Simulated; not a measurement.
Timings for C6H9NO: r²SCAN, CCSD(T) and more

C6H9NO (SMILES CC1CC(C#N)CO1) has 17 atoms, and is taken here as neutral and with spin multiplicity 1. A run at the CCSD(T)/def2-SVP level (157 basis functions) needed 2.5 min, on 2 threads of an Intel Xeon at 2.5 GHz (Skylake/Cascade Lake). Every run below took under five minutes.

Neighbour distances: C–O 1.40 to 1.42 Å, C–N 1.16 Å, C–C 1.46 to 1.56 Å, C–H 1.10 to 1.11 Å. Single points, run with an electronic-structure code. Each run used 2 threads of an Intel Xeon at 2.5 GHz (Skylake/Cascade Lake).

Method   Basis                       Energy (hartree)  Correlation energy (hartree)  Wall time  Notes
MP2      def2-TZVPP (374 functions)  −363.29826        −1.41482                      59 s       8 frozen orbitals
CCSD(T)  def2-SVP (157 functions)    −362.73132        −1.25871                      2.5 min    8 frozen orbitals

No ratio is drawn from the two times, since the runs differ in settings.

Another geometry was used too. Neighbour distances: C–O 1.40 to 1.43 Å, C–N 1.14 Å, C–C 1.44 to 1.54 Å, C–H 1.09 to 1.10 Å. Single point, computed with an electronic-structure code. Settings: def2-SVP (157 functions); no search from other starts. r²SCAN-D4 took 6.9 s on 2 threads of an Intel Xeon at 2.5 GHz (Skylake/Cascade Lake). Result: energy −363.52407 hartree, HOMO–LUMO gap 6.48 eV.

The CCSD(T)/def2-SVP run was launched with:
    dft run input.yaml --threads 2 --pin off --max-ram 5220MiB --events-out events.jsonl --progress --plain --runs-dir runs

Each time is the wall time of a single run on a host shared with other jobs, which makes it rough. The program was a development build of December 2026, and later builds may differ in speed. Unless noted, its times include a search for a lower state from other starts. Results belong to these settings; their convergence is not shown here.
